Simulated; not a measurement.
# The cost of calculations on Mg3Al

The system is a crystal of composition Mg3Al. A relaxation of cell and atoms at the r²SCAN level (8 atoms, 6×6×6 k mesh) finished in 25 s, on 2 threads of an Intel Xeon 6975P-C (Granite Rapids).

Starting cell: 8 atoms, space group P6_3/mmc, edges of 5.335, 5.335 and 4.335 Å, angles of 90°, 90° and 120°, 13.36 Å³ per atom. Relaxation of cell and atoms, run with an electronic-structure code. Settings: plane waves to 500 eV with PAW; a 6×6×6 k mesh; no spin polarisation. r²SCAN took 25 s on 2 threads of an Intel Xeon 6975P-C (Granite Rapids). Result: relaxed volume 20.57 Å³/atom, no gap.

Starting cell: 8 atoms, space group P6_3/mmc, edges of 6.174, 6.174 and 4.971 Å, angles of 90°, 90° and 120°, 20.52 Å³ per atom. Relaxation of cell and atoms, computed with an electronic-structure code. Settings: plane waves to 420 eV with PAW; a 6×6×8 k mesh; no spin polarisation. PBEsol took 19 s on 2 threads of an Intel Xeon Platinum 8375C (Ice Lake). Result: relaxed volume 20.58 Å³/atom, no gap.

The r²SCAN run was launched with `dft run input.yaml --threads 2 --pin off --max-ram 5120MiB --backend cpu --events-out ev --progress --plain --runs-dir out`.

Each time is the wall time of a single run on a host shared with other jobs, which makes it rough. The program was a development build of December 2026, and later builds may differ in speed. Results belong to these settings; their convergence is not shown here.
